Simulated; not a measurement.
What r²SCAN and CCSD(T) cost for C3H7FO3Si

C3H7FO3Si (SMILES CO[SiH](F)OCC=O) has 15 atoms, and is taken here as neutral and with spin multiplicity 1. A run at the CCSD(T)/def2-SVP level (151 basis functions) took 38 s, on 4 threads of an Arm Neoverse V2. Every run below took under a minute.

Neighbour distances include: Si–F 1.62 Å, Si–O 1.65 to 1.66 Å, C–O 1.21 to 1.41 Å, C–C 1.51 Å. Single points, computed with an electronic-structure code. Hardware for each run: 4 threads of an Arm Neoverse V2.

Method   Basis                       Energy (hartree)  Correlation energy (hartree)  Wall time  Notes
MP2      def2-TZVPP (357 functions)  −732.54627        −1.55878                      8.4 s      12 frozen orbitals
CCSD(T)  def2-SVP (151 functions)    −731.64784        −1.31388                      38 s       12 frozen orbitals

No ratio is drawn from the two times, since the runs differ in settings.

Another geometry was used too. Neighbour distances include: Si–F 1.60 Å, Si–O 1.61 Å, C–O 1.20 to 1.40 Å, C–C 1.51 Å. Single point, computed with an electronic-structure code. Settings: def2-SVP (151 functions); no search from other starts. r²SCAN-D4 took 1.7 s on 4 threads of an Arm Neoverse V2. Result: energy −732.96723 hartree.

The CCSD(T)/def2-SVP run was launched with:
    dft run input.yaml --threads 4 --pin off --max-ram 7830MiB --events-out events.jsonl --progress --plain --runs-dir runs

Times are wall-clock times, each measured once on a shared host, where other jobs can slow it. The times of the program are those of a development build of December 2026. Unless noted, its times include a search for a lower state from other starts. Results belong to these settings; their convergence is not shown here.
